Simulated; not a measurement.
# What r²SCAN and CCSD(T) cost for C5H5FN2

C5H5FN2 (SMILES Cc1ncncc1F) has 13 atoms, and is taken here as neutral and with spin multiplicity 1. A run at the CCSD(T)/def2-SVP level (137 basis functions) finished in 50 s, on 2 threads of an Arm Neoverse V2. Every run below took under a minute.

Neighbour distances: C–F 1.34 Å, C–N 1.34 to 1.35 Å, C–C 1.40 to 1.50 Å, C–H 1.10 to 1.11 Å. Single points, run with an electronic-structure code. Hardware for each run: 2 threads of an Arm Neoverse V2.
- MP2 (def2-TZVPP, 318 functions; 8 frozen orbitals): 14 s; energy −402.15846 hartree, correlation energy −1.42995 hartree
- CCSD(T) (def2-SVP, 137 functions; 8 frozen orbitals): 50 s; energy −401.50476 hartree, correlation energy −1.23857 hartree

No ratio is drawn from the two times, since the runs differ in settings.

Another geometry was used too. Neighbour distances: C–F 1.35 Å, C–N 1.32 to 1.33 Å, C–C 1.38 to 1.49 Å, C–H 1.08 to 1.09 Å. Single point, run with an electronic-structure code. Settings: def2-SVP (137 functions); no search from other starts. r²SCAN-D4 took 3.3 s on 2 threads of an Arm Neoverse V2. Result: energy −402.36497 hartree, HOMO–LUMO gap 4.06 eV.

The CCSD(T)/def2-SVP run was launched with `dft run input.yaml --threads 2 --pin off --max-ram 5220MiB --events-out events.jsonl --progress --plain --runs-dir runs`.

Each time is the wall time of a single run on a host shared with other jobs, which makes it rough. The program was a development build of December 2026, and later builds may differ in speed. Unless noted, its times include a search for a lower state from other starts. The results hold for the settings shown, and need not be converged.
